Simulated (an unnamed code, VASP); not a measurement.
# How long does r²SCAN take for UAsTe?

The system is a crystal of composition UAsTe. A run at the r²SCAN level (6 atoms, 4×4×6 k mesh) took 79 s in the unnamed code, on 2 threads of an Arm Neoverse V1.

Cell: 6 atoms, space group I4/mmm, edges of 8.848 Å, angles of 153.2°, 153.2° and 38.3°, 23.48 Å³ per atom. Single point with forces, stress, populations and fields on a grid, run with VASP 6.6.1. Settings: plane waves to 500 eV with PAW (As, Te, U); a 10×10×10 k mesh; spin-polarised; PBEsol. Result: no gap, pressure 0.0 GPa, largest force 0.041 eV/Å, net moment 3.73 μB.

Another cell: 6 atoms, space group I4/mmm, edges of 9.120 Å, angles of 153.7°, 153.7° and 37.5°, 24.79 Å³ per atom. Single point with forces, stress and fields on a grid, computed with the unnamed code. Settings: plane waves to 500 eV with PAW; a 4×4×6 k mesh; no spin polarisation. r²SCAN took 79 s on 2 threads of an Arm Neoverse V1. Result: no gap, pressure −1.7 GPa, largest force 0.948 eV/Å.

The forces show that the atoms are well away from equilibrium.

The r²SCAN run was launched with `dft run input.yaml --threads 2 --pin off --max-ram 5120MiB --backend cpu --events-out ev --progress --plain --runs-dir out`.

Each time is the wall time of a single run on a host shared with other jobs, which makes it rough. The unnamed code was a development build of December 2026, and later builds may differ in speed. Some runs may not have reached the lowest state. The results hold for the settings shown, and need not be converged.
